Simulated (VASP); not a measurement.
# What revPBE and r²SCAN cost for Mg4CoNi3Ge4

The system is a supercell of composition Mg4CoNi3Ge4. A run at the r²SCAN level (12 atoms, 3×5×3 shifted k mesh) needed 20 min in VASP, with 1 MPI rank on an AMD EPYC (Zen 5).

Cell: 12 atoms, edges of 6.593, 4.148 and 7.060 Å, angles of 90.3°, 90.2° and 90.3°, 16.09 Å³ per atom. Single point with forces and stress, run with VASP 6.6.1. Settings: plane waves to 520 eV with PAW (Co, Ge_d, Mg, Ni); a 3×4×3 shifted k mesh; no spin polarisation. revPBE took 4.2 min with 1 MPI rank on an Intel Xeon Platinum 8375C (Ice Lake). Result: no gap, pressure −2.0 GPa, largest force 1.691 eV/Å.

The forces show that the atoms are well away from equilibrium.

Another structure of this composition: 12 atoms, edges of 6.398, 4.034 and 7.178 Å, angles of 90.3°, 91.1° and 90.6°, 15.44 Å³ per atom. Single point with forces and stress, run with VASP 6.6.1. Settings: plane waves to 580 eV with PAW (Co, Ge_d, Mg, Ni); a 3×5×3 shifted k mesh; no spin polarisation. r²SCAN took 20 min with 1 MPI rank on an AMD EPYC (Zen 5). Result: no gap, pressure 2.0 GPa, largest force 8.994 eV/Å.

The forces show that the atoms are well away from equilibrium. The time of r²SCAN includes a first step with PBE, which took 6.0 min.

Each step of the r²SCAN run was launched with `mpirun -np 1 vasp_std > vasp.out`.

Times are wall-clock times, each measured once on a host shared with other jobs, which makes it rough. Results belong to these settings; their convergence is not shown here.
